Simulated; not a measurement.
# Timings for NaBe31S32: PBEsol and HSE06

The system is a supercell of composition NaBe31S32 with a charge of −1 per cell. A run at the HSE06 level (64 atoms, 1×1×1 shifted k mesh) finished in 9.2 s, on one NVIDIA GB200 GPU and 8 threads of an Arm Neoverse V2.

Cell: 64 atoms, edges of 9.676 Å, angles of 90°, 14.15 Å³ per atom. Single point with forces, populations and analysis of states, computed with an electronic-structure code. Settings: plane waves to 420 eV with PAW; a 1×1×1 shifted k mesh; no spin polarisation; symmetry off. HSE06 took 9.2 s on one NVIDIA GB200 GPU and 8 threads of an Arm Neoverse V2. Result: largest force 0.064 eV/Å.

At one k point in this cell, the results of HSE06 may be off.

Starting cell: 64 atoms, edges of 9.676 Å, angles of 90°, 14.15 Å³ per atom. Its atoms' positions may differ from those above. Relaxation of the atoms, computed with an electronic-structure code. Further output: populations. Settings: plane waves to 420 eV with PAW; a 1×1×1 shifted k mesh; no spin polarisation; symmetry off. PBEsol took 3.2 s on one NVIDIA GB200 GPU and 8 threads of an Arm Neoverse V2. Result: gap 3.37 eV.

The HSE06 run was launched with `dft run in.yaml --threads 8 --pin off --max-ram 118750MiB --runs-dir r --events-out ev --progress --plain --backend cuda --devices 0, --max-vram 170GiB`.

Times are wall-clock times, each measured once on a host shared with other jobs, which makes it rough. Other jobs may have used the GPU too. The times of the program are those of a development build of December 2026. Gaps lie between the cell's highest filled and lowest empty level on the k mesh. Results belong to these settings; their convergence is not shown here.
